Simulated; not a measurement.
# The cost of calculations on GeSiH2Br2

GeSiH2Br2 (SMILES Br[SiH]1[GeH-][Br+]1) has 6 atoms, and is taken here as neutral and with spin multiplicity 1. A run at the CCSD(T)/def2-SVP level (124 basis functions) finished in 26 s, on 2 threads of an Arm Neoverse V1. Every run below took under a minute.

Neighbour distances include: Ge–Br 2.85 Å, Si–Br 2.26 to 2.40 Å, Ge–Si 2.45 Å, Ge–H 1.63 Å. Single points, computed with an electronic-structure code. Each one ran with 2 threads of an Arm Neoverse V1.
- MP2 (def2-TZVPP, 214 functions; 32 frozen orbitals): 10 s; energy −7511.26941 hartree, correlation energy −0.90263 hartree
- CCSD(T) (def2-SVP, 124 functions; 32 frozen orbitals): 26 s; energy −7510.17434 hartree, correlation energy −0.80867 hartree

No ratio is drawn from the two times, since the runs differ in settings.

Another geometry was used too. Neighbour distances include: Ge–Br 2.53 Å, Si–Br 2.25 to 2.62 Å, Ge–Si 2.43 Å, Ge–H 1.64 Å. Single point, computed with an electronic-structure code. Settings: def2-SVP (124 functions); no search from other starts. r²SCAN-D4 took 3.3 s on 2 threads of an Arm Neoverse V1. Result: energy −7515.04179 hartree.

The CCSD(T)/def2-SVP run was launched with `dft run input.yaml --threads 2 --pin off --max-ram 4350MiB --events-out events.jsonl --progress --plain --runs-dir runs`.

Each time is the wall time of a single run on a shared host, where other jobs can slow it. The times of the program are those of a development build of December 2026. Unless noted, its times include a search for a lower state from other starts. The results hold for the settings shown, and need not be converged.
